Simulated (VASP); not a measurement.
# Al3As at 2 levels of theory: results, times and hardware

The system is a crystal of composition Al3As. A run at the r²SCAN level (8 atoms, 12×12×6 k mesh) took 13 min in VASP, with 1 MPI rank on an AMD EPYC (Zen 5).

Cell: 8 atoms, space group P6_3/mmc, edges of 4.634, 4.634 and 8.174 Å, angles of 90°, 90° and 120°, 19.00 Å³ per atom. Single points with forces and stress, computed with VASP 6.6.1. Settings: a 12×12×6 k mesh; no spin polarisation.
- PBE (plane waves to 500 eV with PAW (Al, As)): 2.8 min with 1 MPI rank on an Intel Xeon; no gap, pressure 0.1 GPa, largest force 0.004 eV/Å
- r²SCAN (plane waves to 550 eV with PAW (Al, As)): 13 min with 1 MPI rank on an AMD EPYC (Zen 5); no gap, pressure −2.2 GPa, largest force 0.018 eV/Å

No ratio is drawn from the two times, since the runs differ in hardware and settings. The time of r²SCAN includes a first step with PBE, which took 2.5 min.

Each step of the r²SCAN run was launched with `mpirun -np 1 vasp_std > vasp.out`.

Each time is the wall time of a single run on a host shared with other jobs, which makes it rough. The results hold for the settings shown, and need not be converged.
